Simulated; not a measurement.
# Pt4 at 6 levels of theory: results, times and hardware

Pt4 has 4 atoms, and is taken here as neutral and with spin multiplicity 1. A run at the CCSD(T)/def2-SVP level (128 basis functions) needed 3.0 min, on 4 threads of an Arm Neoverse V2, building on an earlier run. Every run below took under five minutes.

Neighbour distances: Pt–Pt 2.44 to 2.54 Å. Single points, computed with an electronic-structure code. Settings: no search from other starts; core potential; started from an earlier run. Hardware for each run: 4 threads of an Arm Neoverse V2.

| Method | Basis | Energy (hartree) | Correlation energy (hartree) | HOMO–LUMO gap (eV) | Dipole (D) | Wall time | Notes |
| --- | --- | --- | --- | --- | --- | --- | --- |
| PBE-D4 | def2-TZVP (160 functions) | −477.59209 | – | 0.05 | 0.05 | 3.1 s | also forces |
| r²SCAN-D4 | def2-TZVP (160 functions) | −477.58737 | – | 0.22 | – | 6.0 s |  |
| CAM-B3LYP-D4 | def2-TZVP (160 functions) | −477.11851 | – | 3.79 | – | 11 s |  |
| PBE0-D4 | def2-TZVP (160 functions) | −477.32358 | – | 1.79 | – | 4.0 s |  |
| r²SCAN0-D4 | def2-TZVP (160 functions) | −477.28571 | – | 1.91 | – | 12 s |  |
| CCSD(T) | def2-SVP (128 functions) | −474.99744 | −1.47542 | – | – | 3.0 min | no frozen orbitals |

No ratio to PBE-D4/def2-TZVP is drawn for the higher levels, since the runs differ in settings. The T1 diagnostic reaches 0.076, so coupled cluster is less dependable here than usual.

The CCSD(T)/def2-SVP run was launched with `dft run in.yaml --threads 4 --pin off --events-out ev --progress --plain --max-ram 3916MiB`.

Times are wall-clock times, each measured once on a host shared with other jobs, which makes it rough. The times of the program are those of a development build of December 2026. Results belong to these settings; their convergence is not shown here.
